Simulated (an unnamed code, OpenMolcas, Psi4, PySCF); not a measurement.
What PBE and CCSD(T) cost for C2H2S

C2H2S has 5 atoms, and is taken here with a charge of +1 and with spin multiplicity 2. A run at the CCSD(T)/def2-TZVP level (111 basis functions) needed 77 s in the unnamed code, on 1 thread of an Arm Neoverse V1.

Neighbour distances: C–S 1.55 Å, C–C 1.30 Å, C–H 1.08 Å. Single points, computed with the unnamed code. Settings: unrestricted.

Method    Basis                      Energy (hartree)  Correlation energy (hartree)  Wall time  Hardware                   Notes
PBE       def2-TZVP (111 functions)  −475.00241        –                             8.4 s      1 thread, Arm Neoverse V1
revPBE    def2-TZVP (111 functions)  −475.18736        –                             8.4 s      1 thread, Arm Neoverse V1
r²SCAN    def2-TZVP (111 functions)  −475.19973        –                             17 s       1 thread, Arm Neoverse V1
HF        def2-TZVP (111 functions)  −474.13639        –                             6.3 s      1 thread, Arm Neoverse V1
HSE06     def2-TZVP (111 functions)  −475.02187        –                             12 s       1 thread, Arm Neoverse V1
PBE0      def2-TZVP (111 functions)  −475.03326        –                             12 s       1 thread, Arm Neoverse V1
ωB97M-V   def2-TZVP (111 functions)  −475.21284        –                             79 s       1 thread, Arm Neoverse V1
B2PLYP    def2-TZVP (111 functions)  −475.07351        –                             15 s       1 thread, Arm Neoverse V1  7 frozen orbitals
MP2       def2-TZVP (111 functions)  −474.54636        −0.40997                      5.4 s      1 thread, Arm Neoverse V1  7 frozen orbitals
RPA@PBE   def2-TZVP (111 functions)  −474.82610        −0.73404                      16 s       1 thread, Arm Neoverse V1  7 frozen orbitals
CCSD(T)   def2-TZVP (111 functions)  −474.61518        −0.47879                      77 s       1 thread, Arm Neoverse V1  7 frozen orbitals
CCSDT     STO-3G (21 functions)      −469.05311        −0.18174                      1.2 s      1 thread, Arm Neoverse V2  7 frozen orbitals
CCSDT(Q)  STO-3G (21 functions)      −469.05423        −0.18286                      1.5 s      1 thread, Arm Neoverse V2  7 frozen orbitals
CCSDTQ    STO-3G (21 functions)      −469.05434        −0.18297                      65 s       1 thread, Arm Neoverse V2  7 frozen orbitals
full CI   STO-3G (21 functions)      −469.05444        –                             2.6 min    1 thread, Arm Neoverse V2  7 frozen orbitals

No ratio to PBE/def2-TZVP is drawn for the higher levels, because of different hardware or settings or searches for a lower state. ⟨S²⟩ of the unrestricted determinant reaches 1.23, against 0.75 for a pure spin state. MP2/def2-TZVP gives 86 % of the correlation energy of CCSD(T)/def2-TZVP. The T1 diagnostic reaches 0.059, so coupled cluster is less dependable here than usual.

The geometry is the same as above. Single points, run with Psi4 1.11. Settings: def2-TZVP (111 functions); unrestricted.

Method      Energy (hartree)  Correlation energy (hartree)  Hardware                                               Notes
PBE         −475.00241        –                             1 thread, Intel Xeon Platinum 8488C (Sapphire Rapids)
r²SCAN      −475.19974        –                             1 thread, Intel Xeon 6975P-C (Granite Rapids)          also forces
HF          −474.13639        –                             1 thread, Intel Xeon Platinum 8259CL (Cascade Lake)    also forces
ωB97M-V     −475.21284        –                             1 thread, Intel Xeon Platinum 8259CL (Cascade Lake)
DSD-PBEP86  −474.81023        –                             1 thread, AMD EPYC 7R43 (Zen 3)                        7 frozen orbitals; density fitting for correlation
MP2         −474.54636        −0.40997                      1 thread, Intel Xeon Platinum 8259CL (Cascade Lake)    7 frozen orbitals
MP3         −474.57754        −0.44115                      1 thread, AMD EPYC 7R43 (Zen 3)                        7 frozen orbitals
CCSD        −474.59028        −0.45389                      1 thread, Intel Xeon Platinum 8259CL (Cascade Lake)    7 frozen orbitals

⟨S²⟩ of the unrestricted determinant reaches 1.02, against 0.75 for a pure spin state. MP2 gives 90 % of the correlation energy of CCSD. The T1 diagnostic reaches 0.060, so coupled cluster is less dependable here than usual.

The geometry is the same as above. Single points, computed with PySCF 2.14.0. Settings: def2-TZVP (111 functions); unrestricted.

Method   Energy (hartree)  Correlation energy (hartree)  Hardware                   Notes
PBE      −475.00241        –                             1 thread, Arm Neoverse V2
r²SCAN   −475.19973        –                             1 thread, Arm Neoverse V2
PBE0     −475.03326        –                             1 thread, Arm Neoverse V2
B2PLYP   −475.07351        –                             1 thread, Arm Neoverse V1  7 frozen orbitals
CCSD(T)  −474.61518        −0.47879                      1 thread, Arm Neoverse V2  7 frozen orbitals

⟨S²⟩ of the unrestricted determinant reaches 1.02, against 0.75 for a pure spin state.

The geometry is the same as above. Single points, run with OpenMolcas 26.06. Settings: def2-TZVP (111 functions); unrestricted. Each run used 1 thread of an Arm Neoverse V1.

Method  Energy (hartree)
PBE     −475.00241
r²SCAN  −475.19971
HF      −474.13639
B3LYP   −475.29162

⟨S²⟩ of the unrestricted determinant reaches 1.02, against 0.75 for a pure spin state.

The CCSD(T)/def2-TZVP (unnamed code) run was launched with:
    dft run molecule.yaml --threads 1 --pin off --max-ram 3480MiB --events-out events.jsonl --progress --plain --runs-dir runs

Times are wall-clock times, each measured once on a shared host, where other jobs can slow it. The times of the unnamed code are those of a development build of December 2026. Unless noted, its times include a search for a lower state from other starts. Results belong to these settings; their convergence is not shown here.
